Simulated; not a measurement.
# The cost of calculations on C2H7Zn

C2H7Zn has 10 atoms, and is taken here as neutral and with spin multiplicity 2. A run at the CCSD(T)/def2-TZVPP level (224 basis functions) needed 3.2 min, on 8 threads of an Arm Neoverse V1. Every run below took under five minutes.

Neighbour distances: Zn–C 1.95 Å, Zn–H 1.55 Å, C–H 1.08 to 1.09 Å. No bond of normal length joins CH4Zn and CH3, which come within 2.53 Å. Single points, run with an electronic-structure code. Settings: unrestricted. Hardware for each run: 8 threads of an Arm Neoverse V1.

| Method | Basis | Energy (hartree) | Correlation energy (hartree) | Wall time | Notes |
| --- | --- | --- | --- | --- | --- |
| BLYP-D4 | def2-TZVPP (224 functions) | −1859.80524 | – | 1.9 s |  |
| PBE-D4 | def2-TZVPP (224 functions) | −1859.37441 | – | 1.8 s |  |
| B97M-V | def2-TZVPP (224 functions) | −1859.40788 | – | 7.5 s |  |
| r²SCAN-D4 | def2-TZVPP (224 functions) | −1859.69873 | – | 3.9 s |  |
| HF | STO-3G (35 functions) | −1836.23334 | – | 1.8 s |  |
| B3LYP-D4 | def2-TZVPP (224 functions) | −1859.83265 | – | 2.7 s |  |
| PBE0-D4 | def2-TZVPP (224 functions) | −1859.40871 | – | 3.0 s |  |
| ωB97M-V | def2-TZVPP (224 functions) | −1859.59588 | – | 7.5 s |  |
| B2PLYP | def2-TZVPP (224 functions) | −1859.39434 | – | 3.8 s | 11 frozen orbitals |
| MP2 | def2-QZVPP (424 functions) | −1858.53538 | −0.93031 | 15 s | 11 frozen orbitals |
| RPA@PBE | def2-TZVPP (224 functions) | −1858.80387 | −1.30928 | 5.5 s | 11 frozen orbitals |
| CCSD(T) | def2-TZVPP (224 functions) | −1858.45210 | −0.89253 | 3.2 min | 11 frozen orbitals |

No ratio to PBE-D4/def2-TZVPP is drawn for the higher levels, because of different settings or searches for a lower state. ⟨S²⟩ of the unrestricted determinant reaches 2.11, against 0.75 for a pure spin state.

The CCSD(T)/def2-TZVPP run was launched with `dft run in.yaml --threads 8 --pin off --events-out ev --progress --plain --max-ram 19148MiB`.

Times are wall-clock times, each measured once on a host shared with other jobs, which makes it rough. The times of the program are those of a development build of December 2026. Unless noted, its times include a search for a lower state from other starts. The results hold for the settings shown, and need not be converged.
